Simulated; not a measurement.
What PBEsol and HSE06 cost for Mg3Zn5O8

The system is a periodic cell of composition Mg3Zn5O8. A run at the HSE06 level (192 atoms, 1×1×1 k mesh) finished in 3.9 min, on one NVIDIA GB300 GPU and 8 threads of an Arm Neoverse V2. Every run below took under five minutes.

Cell: 192 atoms, space group P1, edges of 12.976, 16.885 and 10.357 Å, angles of 90°, 11.82 Å³ per atom. Single point with forces, populations and analysis of states, computed with an electronic-structure code. Settings: plane waves to 420 eV with PAW; a 1×1×1 k mesh; no spin polarisation. HSE06 took 3.9 min on one NVIDIA GB300 GPU and 8 threads of an Arm Neoverse V2. Result: gap 3.36 eV, largest force 0.173 eV/Å.

Starting cell: 192 atoms, space group P1, edges of 13.029, 16.925 and 10.285 Å, angles of 90°, 11.81 Å³ per atom. Relaxation of the atoms and part of the cell, run with an electronic-structure code. Further output: populations. Settings: plane waves to 420 eV with PAW; a 1×1×1 shifted k mesh; no spin polarisation. PBEsol took 19 s on one NVIDIA GB300 GPU and 8 threads of an Arm Neoverse V2. Result: relaxed volume 11.82 Å³/atom, gap 3.10 eV.

The HSE06 run was launched with:
    dft run in.yaml --threads 8 --pin off --max-ram 118750MiB --runs-dir r --events-out ev --progress --plain --backend cuda --devices 0,

Times are wall-clock times, each measured once on a shared host, where other jobs can slow it. Other jobs may have used the GPU too. The times of the program are those of a development build of December 2026. Gaps are read on the k mesh, which can miss the band edges. The results hold for the settings shown, and need not be converged.
